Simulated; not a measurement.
# InAl3Sb4 at 3 levels of theory: results, times and hardware

The system is a periodic cell of composition InAl3Sb4. A relaxation of cell and atoms at the r²SCAN level (16 atoms, 4×4×4 k mesh) took 2.4 min, on 8 threads of an Intel Xeon 6975P-C (Granite Rapids). Every run below took under five minutes.

Starting cell: 16 atoms, space group P1, edges of 7.620, 7.620 and 8.799 Å, angles of 90°, 106.8° and 99.6°, 30.11 Å³ per atom. Relaxations of cell and atoms, run with an electronic-structure code. Settings: a 4×4×4 k mesh; no spin polarisation.

| Method | Basis | Relaxed volume (Å³/atom) | Gap (eV) | Wall time | Hardware |
| --- | --- | --- | --- | --- | --- |
| PBE | PAW (an earlier set), 420 eV | 31.53 | 0.78 | 2.9 min | 8 threads, Arm Neoverse V1 |
| PBEsol | PAW (an earlier set), 420 eV | 30.39 | 0.98 | 2.7 min | 8 threads, Arm Neoverse V1 |
| r²SCAN | PAW (an earlier set), 500 eV | 30.75 | 1.37 | 2.4 min | 8 threads, Intel Xeon 6975P-C (Granite Rapids) |

No ratio to PBE is drawn for r²SCAN, since the runs differ in hardware and settings.

The r²SCAN run was launched with `dft run input.yaml --threads 8 --pin off --max-ram 22528MiB --backend cpu --events-out ev --progress --plain --runs-dir out`.

Each time is the wall time of a single run on a host shared with other jobs, which makes it rough. The times of the program are those of a development build of December 2026. Gaps are read on the k mesh, which can miss the band edges. Results belong to these settings; their convergence is not shown here.
